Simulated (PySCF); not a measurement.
# Timings for C8H7O2S: M06-2X and PBE0

C8H7O2S (SMILES C=CC=C1C=CC(C(=O)[O-])S1) has 18 atoms, and is taken here with a charge of −1 and with spin multiplicity 1. A run at the PBE0-D3(BJ)/ma-def2-SVP level (237 basis functions) needed 58 s in PySCF, on 1 thread of an Intel Xeon at 2.5 GHz. Every run below took under five minutes.

Neighbour distances: C–S 1.78 to 1.86 Å, C–O 1.24 to 1.25 Å, C–C 1.35 to 1.62 Å, C–H 1.08 to 1.10 Å. Single points, computed with PySCF 2.14.0 (with in-house routines). Settings: ma-def2-SVP (237 functions); density fitting. Hardware for each run: 1 thread of an Intel Xeon at 2.5 GHz.

| Method | Energy (hartree) | HOMO–LUMO gap (eV) | Wall time | Notes |
| --- | --- | --- | --- | --- |
| M06-2X | −857.17177 | 5.82 | 1.7 min | continuum solvent, benzonitrile |
| PBE0-D3(BJ) | −856.74742 | 4.12 | 58 s | continuum solvent, dimethylsulfoxide |

No cost ratio is given, since the runs differ in settings.

Each time is the wall time of a single run on a shared host, where other jobs can slow it. The results hold for the settings shown, and need not be converged.
